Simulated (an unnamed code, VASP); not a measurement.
# What PBEsol and HSE06 cost for TiSiO4

The system is a crystal of composition TiSiO4. A run at the HSE06 level (12 atoms, 4×4×4 k mesh) needed 24 s in the unnamed code, on 8 threads of an AMD EPYC 7R43 (Zen 3).

Cell: 12 atoms, space group I4_1/amd, edges of 5.326 Å, angles of 107.8°, 107.8° and 112.9°, 9.67 Å³ per atom. Single points with forces and stress, run with the unnamed code. Settings: plane waves to 420 eV with PAW (an earlier set); a 4×4×4 k mesh; no spin polarisation.

| Method | Gap (eV) | Pressure (GPa) | Largest force (eV/Å) | Wall time | Hardware |
| --- | --- | --- | --- | --- | --- |
| PBEsol | 2.80 | 0.0 | 0.000 | 2.3 s | 4 threads, Intel Xeon at 2.6 GHz (Ice Lake) |
| HSE06 | 4.44 | −2.4 | 0.353 | 24 s | 8 threads, AMD EPYC 7R43 (Zen 3) |

No cost ratio is given, since the runs differ in hardware and settings. From PBEsol to HSE06 the gap goes from 2.80 to 4.44 eV.

Another cell: 12 atoms, space group I4_1/amd, edges of 5.328 Å, angles of 107.8°, 107.8° and 112.8°, 9.68 Å³ per atom. Single points with forces and stress, run with VASP 6.6.1. Settings: plane waves to 520 eV with PAW (O, Si, Ti_sv); no spin polarisation.

| Method | k mesh | Gap (eV) | Pressure (GPa) | Largest force (eV/Å) | Notes |
| --- | --- | --- | --- | --- | --- |
| PBEsol | 8×8×8 | 2.77 | 0.3 | 0.005 |  |
| r²SCAN | 6×6×6 | 3.17 | 0.1 | 0.489 | also bands on a path |

The HSE06 run was launched with `dft run input.yaml --threads 8 --pin off --max-ram 22528MiB --backend cpu --events-out ev --progress --plain --runs-dir out`.

Times are wall-clock times, each measured once on a shared host, where other jobs can slow it. The times of the unnamed code are those of a development build of December 2026. Gaps are read on the k mesh, which can miss the band edges. Results belong to these settings; their convergence is not shown here.
